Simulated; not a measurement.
# How long does r²SCAN take for CuSnF6?

The system is a crystal of composition CuSnF6. A run at the r²SCAN level (8 atoms, 6×6×8 k mesh) took 77 s, on 1 thread of an Intel Xeon 6975P-C (Granite Rapids).

Cell: 8 atoms, space group P4/mmm, edges of 5.726, 5.726 and 4.031 Å, angles of 90°, 16.52 Å³ per atom. Single points with forces, stress and populations, computed with an electronic-structure code. Settings: a 6×6×8 k mesh; spin-polarised. Each run used 1 thread of an Intel Xeon 6975P-C (Granite Rapids).

| Method | Basis | Gap (eV) | Pressure (GPa) | Largest force (eV/Å) | Net moment (μB) | Wall time | Notes |
| --- | --- | --- | --- | --- | --- | --- | --- |
| PBE | PAW, 420 eV | none | 0.0 | 0.002 | 1.00 | 2.3 min | also bands on a path, DOS, Bader charges and fields on a grid |
| r²SCAN | PAW, 500 eV | none | −4.1 | 0.490 | 1.00 | 77 s |  |

No ratio is drawn from the two times, since the runs differ in settings.

The r²SCAN run was launched with `dft run input.yaml --threads 1 --pin off --max-ram 2560MiB --backend cpu --events-out ev --progress --plain --runs-dir out`.

Times are wall-clock times, each measured once on a shared host, where other jobs can slow it. The times of the program are those of a development build of December 2026. With spin, its times can include a search for a lower state. Some runs may not have reached the lowest state. Results belong to these settings; their convergence is not shown here.
